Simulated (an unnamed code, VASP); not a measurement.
# How long does r²SCAN take for TiTl3?

The system is a crystal of composition TiTl3. A relaxation of cell and atoms at the r²SCAN level (4 atoms, 10×10×10 k mesh) needed 99 s in the unnamed code, on 1 thread of a virtual AMD Turin (Zen 5).

Starting cell: 4 atoms, space group Pm-3m, edges of 4.539 Å, angles of 90°, 23.38 Å³ per atom. Relaxation of cell and atoms, computed with the unnamed code. Settings: plane waves to 500 eV with PAW; a 10×10×10 k mesh; no spin polarisation. r²SCAN took 99 s on 1 thread of a virtual AMD Turin (Zen 5). Result: relaxed volume 23.56 Å³/atom, no gap.

Starting cell: 4 atoms, space group Pm-3m, edges of 4.309 Å, angles of 90°, 20.01 Å³ per atom. Relaxation of cell and atoms, computed with VASP 6.6.1. Settings: plane waves to 600 eV with PAW (Ti_sv, Tl_d); a 6×6×6 k mesh; no spin polarisation; PBEsol. Result: relaxed volume 22.74 Å³/atom, no gap.

The r²SCAN run was launched with `dft run input.yaml --threads 1 --pin off --max-ram 2560MiB --backend cpu --events-out ev --progress --plain --runs-dir out`.

Each time is the wall time of a single run on a host shared with other jobs, which makes it rough. The times of the unnamed code are those of a development build of December 2026. The results hold for the settings shown, and need not be converged.
